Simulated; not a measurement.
# The cost of calculations on Mg24F49

The system is a supercell of composition Mg24F49 with a charge of −1 per cell. A run at the HSE06 level (73 atoms, 1×1×1 shifted k mesh) needed 24 s, on one NVIDIA GB300 GPU and 8 threads of an Arm Neoverse V2. Every run below took under a minute.

Cell: 73 atoms, edges of 9.277, 9.277 and 9.187 Å, angles of 90°, 10.83 Å³ per atom. Single point with forces, populations and analysis of states, run with an electronic-structure code. Settings: plane waves to 420 eV with PAW; a 1×1×1 shifted k mesh; no spin polarisation; symmetry off. HSE06 took 24 s on one NVIDIA GB300 GPU and 8 threads of an Arm Neoverse V2. Result: gap 8.88 eV, largest force 0.097 eV/Å.

Starting cell: 73 atoms, edges of 9.277, 9.277 and 9.187 Å, angles of 90°, 10.83 Å³ per atom. Its atoms' positions may differ from those above. Relaxation of the atoms, run with an electronic-structure code. Further output: populations. Settings: plane waves to 420 eV with PAW; a 1×1×1 shifted k mesh; no spin polarisation; symmetry off. PBEsol took 11 s on one NVIDIA GB300 GPU and 8 threads of an Arm Neoverse V2. Result: gap 6.50 eV.

The HSE06 run was launched with `dft run in.yaml --threads 8 --pin off --max-ram 118750MiB --runs-dir r --events-out ev --progress --plain --backend cuda --devices 0,`.

Each time is the wall time of a single run on a host shared with other jobs, which makes it rough. Other jobs may have used the GPU too. The times of the program are those of a development build of December 2026. Gaps lie between the cell's highest filled and lowest empty level on the k mesh. The results hold for the settings shown, and need not be converged.
